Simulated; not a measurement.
# The cost of calculations on C2H8BGaS

C2H8BGaS has 13 atoms, and is taken here as neutral and with spin multiplicity 1. A run at the CCSD(T)/def2-SVP level (132 basis functions) finished in 16 s, on 2 threads of an Intel Xeon 6975P-C (Granite Rapids).

Neighbour distances include: Ga–C 2.18 Å, C–S 1.80 Å, B–S 2.01 Å, B–C 1.61 Å. Single points, run with an electronic-structure code. Each one ran with 2 threads of an Intel Xeon 6975P-C (Granite Rapids).

| Method | Basis | Energy (hartree) | Correlation energy (hartree) | Wall time | Notes |
| --- | --- | --- | --- | --- | --- |
| MP2 | def2-TZVPP (295 functions) | −2426.74827 | −0.87541 | 14 s | 17 frozen orbitals |
| CCSD(T) | def2-SVP (132 functions) | −2426.18453 | −0.81456 | 16 s | 17 frozen orbitals |

No cost ratio is given, since the runs differ in settings.

The CCSD(T)/def2-SVP run was launched with `dft run input.yaml --threads 2 --pin off --max-ram 5220MiB --events-out events.jsonl --progress --plain --runs-dir runs`.

Times are wall-clock times, each measured once on a shared host, where other jobs can slow it. The times of the program are those of a development build of December 2026. Unless noted, its times include a search for a lower state from other starts. Results belong to these settings; their convergence is not shown here.
